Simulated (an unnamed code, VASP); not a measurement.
# What HSE06 cost for Ti24O49

The system is a supercell of composition Ti24O49 with a charge of −2 per cell. A run at the HSE06 level (73 atoms, 1×1×1 shifted k mesh) took 17 s in the unnamed code, on one NVIDIA GB200 GPU and 8 threads of an Arm Neoverse V2.

Cell: 73 atoms, edges of 9.183, 9.183 and 8.817 Å, angles of 90°, 10.18 Å³ per atom. Single point with forces, populations and analysis of states, computed with the unnamed code. Settings: plane waves to 420 eV with PAW; a 1×1×1 shifted k mesh; no spin polarisation; symmetry off. HSE06 took 17 s on one NVIDIA GB200 GPU and 8 threads of an Arm Neoverse V2. Result: gap 3.81 eV, largest force 0.332 eV/Å.

The cell is the same as above. Single point with forces and stress, computed with VASP 6.6.1. Settings: plane waves to 520 eV with PAW (O, Ti_sv); a 1×1×1 shifted k mesh; no spin polarisation; symmetry off. PBEsol result: largest force 0.109 eV/Å.

The HSE06 run was launched with `dft run in.yaml --threads 8 --pin off --max-ram 118750MiB --runs-dir r --events-out ev --progress --plain --backend cuda --devices 0, --max-vram 170GiB`.

Times are wall-clock times, each measured once on a host shared with other jobs, which makes it rough. Other jobs may have used the GPU too. The unnamed code was a development build of December 2026, and later builds may differ in speed. Gaps lie between the cell's highest filled and lowest empty level on the k mesh. The 1×1×1 mesh is coarse, and a denser one would cost more. Results belong to these settings; their convergence is not shown here.
